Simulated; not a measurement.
# What PBE and CCSDT(Q) cost for CrO2

CrO2 has 3 atoms, and is taken here as neutral and with spin multiplicity 3, which need not be its ground state. A run at the CCSDT(Q)/def2-SVP level (59 basis functions) finished in 1.7 min, on one NVIDIA H100 GPU and 2 threads of an AMD EPYC 7R13 (Zen 3).

Neighbour distances: Cr–O 1.59 Å. Single points, computed with an electronic-structure code. Settings: def2-SVP (59 functions).

| Method | Energy (hartree) | Correlation energy (hartree) | Dipole (D) | Wall time | Hardware | Notes |
| --- | --- | --- | --- | --- | --- | --- |
| PBE | −1194.30042 | – | – | 5.5 s | 1 thread, AMD EPYC 7R13 (Zen 3) | unrestricted |
| r²SCAN | −1194.56477 | – | 4.09 | 16 s | 1 thread, AMD EPYC 7R13 (Zen 3) | unrestricted; also forces |
| HF | −1192.66452 | – | – | 17 s | 1 thread, AMD EPYC 7R13 (Zen 3) | unrestricted |
| B3LYP | −1194.65453 | – | – | 3.8 s | 1 thread, AMD EPYC 7R13 (Zen 3) | unrestricted |
| HSE06 | −1194.24017 | – | – | 3.8 s | 1 thread, AMD EPYC 7R13 (Zen 3) | unrestricted |
| PBE0 | −1194.25302 | – | 4.16 | 4.6 s | 1 thread, AMD EPYC 7R13 (Zen 3) | unrestricted; also forces |
| B2PLYP | −1194.24660 | – | – | 11 s | 1 thread, AMD EPYC 7R13 (Zen 3) | 11 frozen orbitals; unrestricted |
| RPA@PBE | −1193.42142 | −0.91963 | – | 14 s | 1 thread, AMD EPYC 7R13 (Zen 3) | 11 frozen orbitals; unrestricted |
| CCSDT(Q) | −1193.22694 | −0.65132 | – | 1.7 min | 1 × NVIDIA H100 + 2 threads, AMD EPYC 7R13 (Zen 3) | 11 frozen orbitals; restricted open-shell |

No ratio to PBE is drawn for the higher levels, because of different hardware or settings or searches for a lower state. ⟨S²⟩ of the unrestricted determinant reaches 3.73, against 2.00 for a pure spin state. The T1 diagnostic reaches 0.059, so coupled cluster is less dependable here than usual. A busy host probably lengthened the run of RPA@PBE.

Neighbour distances at the start: Cr–O 1.59 Å. Geometry optimisations, run with an electronic-structure code. Settings: def2-TZVPP (126 functions); unrestricted. Each run used 2 threads of an Arm Neoverse V2.

| Method | Energy (hartree) | Dipole (D) | Wall time | Notes |
| --- | --- | --- | --- | --- |
| PBE-D4 | −1194.64375 | 4.32 | 32 s |  |
| r²SCAN-D4 | −1194.90292 | 4.48 | 81 s |  |
| B3LYP-D4 | −1195.00060 | 4.26 | 22 s |  |
| B2PLYP | −1194.73897 | – | 2.2 min | 7 frozen orbitals |

No ratio to PBE-D4 is drawn for r²SCAN-D4, B3LYP-D4 or B2PLYP, because of possibly different numbers of steps. ⟨S²⟩ of the unrestricted determinant reaches 2.18, against 2.00 for a pure spin state.

Another geometry was used too. Neighbour distances: Cr–O 1.60 Å. Single points, run with an electronic-structure code. Settings: def2-TZVP (107 functions); unrestricted; no search from other starts; started from an earlier run. Hardware for each run: 4 threads of an Arm Neoverse V1.

| Method | Energy (hartree) | Correlation energy (hartree) | Wall time | Notes |
| --- | --- | --- | --- | --- |
| PBE-D4 | −1194.63981 | – | 1.3 s |  |
| MP2 | −1193.80115 | −0.79005 | 3.9 s | 7 frozen orbitals |

No cost ratio is given, because of a start from an earlier run. ⟨S²⟩ of the unrestricted determinant reaches 3.73, against 2.00 for a pure spin state.

The CCSDT(Q)/def2-SVP run was launched with `dft run in.yaml --threads 2 --pin off --events-out ev --progress --plain --max-ram 24576MiB --backend cuda --devices 0, --max-vram 18GiB`.

Each time is the wall time of a single run on a host shared with other jobs, which makes it rough. Other jobs may have used the GPU too. The program was a development build of December 2026, and later builds may differ in speed. Unless noted, its times include a search for a lower state from other starts. Results belong to these settings; their convergence is not shown here.
